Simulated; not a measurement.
# GeSiN2H8 at 8 levels of theory: results, times and hardware

GeSiN2H8 (SMILES N[SiH](N)[GeH3]) has 12 atoms, and is taken here as neutral and with spin multiplicity 1. A run at the CCSD(T)/def2-TZVPP level (264 basis functions) needed 3.1 min, on 4 threads of an Arm Neoverse V2. Every run below took under five minutes.

Neighbour distances include: Ge–Si 2.39 Å, Si–N 1.71 Å, Ge–H 1.54 Å, Si–H 1.49 Å. Single points, computed with an electronic-structure code. Each run used 4 threads of an Arm Neoverse V2.

| Method | Basis | Energy (hartree) | Correlation energy (hartree) | HOMO–LUMO gap (eV) | Dipole (D) | Wall time | Notes |
| --- | --- | --- | --- | --- | --- | --- | --- |
| PBE-D4 | def2-TZVPP (264 functions) | −2480.32943 | – | 5.28 | 1.51 | 2.4 s | also forces |
| r²SCAN-D4 | def2-TZVPP (264 functions) | −2480.83720 | – | 5.90 | 1.50 | 4.1 s | also forces |
| PBE0-D4 | def2-TZVPP (264 functions) | −2480.42478 | – | 7.30 | – | 3.0 s |  |
| ωB97M-V | def2-TZVPP (264 functions) | −2480.73646 | – | 11.04 | 1.43 | 11 s | also forces |
| ωB97X-V | def2-TZVPP (264 functions) | −2480.66243 | – | 11.53 | – | 7.0 s |  |
| B2PLYP | def2-TZVPP (264 functions) | −2480.35106 | – | – | – | 5.5 s | 16 frozen orbitals |
| MP2 | def2-QZVPP (513 functions) | −2479.16415 | −1.12716 | – | – | 23 s | 16 frozen orbitals |
| CCSD(T) | def2-TZVPP (264 functions) | −2478.87420 | −0.89465 | – | – | 3.1 min | 16 frozen orbitals |

With matching settings and hardware, r²SCAN-D4/def2-TZVPP took about 1.7 times as long as PBE-D4/def2-TZVPP, and ωB97M-V/def2-TZVPP about 4.5 times. No ratio to PBE-D4/def2-TZVPP is drawn for the other higher levels, since the runs differ in settings.

The CCSD(T)/def2-TZVPP run was launched with `dft run in.yaml --threads 4 --pin off --events-out ev --progress --plain --max-ram 10444MiB`.

Times are wall-clock times, each measured once on a shared host, where other jobs can slow it. The times of the program are those of a development build of December 2026. Unless noted, its times include a search for a lower state from other starts. Results belong to these settings; their convergence is not shown here.
